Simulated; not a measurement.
# Timings for LiLa15O24: PBE, HSE06 and more

The system is a supercell of composition LiLa15O24 with a charge of −1 per cell. A run at the HSE06 level (40 atoms, 1×1×1 shifted k mesh) needed 11 min, on 8 threads of an Intel Xeon at 2.7 GHz, building on an earlier run.

Cell: 40 atoms, edges of 7.881, 7.881 and 12.376 Å, angles of 90°, 90° and 120°, 16.64 Å³ per atom. Single points with forces, run with an electronic-structure code. Settings: a 1×1×1 shifted k mesh; spin-polarised; total moment held. Each run used 8 threads of an Intel Xeon at 2.7 GHz.
- PBE (plane waves to 550 eV with PAW (an earlier set)): 34 s; gap 0.10 eV, largest force 0.025 eV/Å, net moment 1.00 μB
- r²SCAN (plane waves to 500 eV with PAW (an earlier set)): 44 s; gap 0.14 eV, largest force 0.079 eV/Å, net moment 1.00 μB
- HSE06 (plane waves to 420 eV with PAW (an earlier set); started from an earlier run; also populations, field gradients and analysis of states): 11 min; gap 0.55 eV, largest force 0.405 eV/Å, net moment 1.00 μB

No ratio to PBE is drawn for r²SCAN or HSE06, since the runs differ in settings. At one k point in this cell, the results of HSE06 may be off.

The HSE06 run was launched with `dft run input.yaml --threads 8 --pin off --max-ram 19783MiB --backend cpu --events-out ev --progress --plain --runs-dir out`.

Times are wall-clock times, each measured once on a host shared with other jobs, which makes it rough. The program was a development build of December 2026, and later builds may differ in speed. With spin, its times can include a search for a lower state. Gaps lie between the cell's highest filled and lowest empty level on the k mesh. The 1×1×1 mesh is coarse, and a denser one would cost more. Results belong to these settings; their convergence is not shown here.
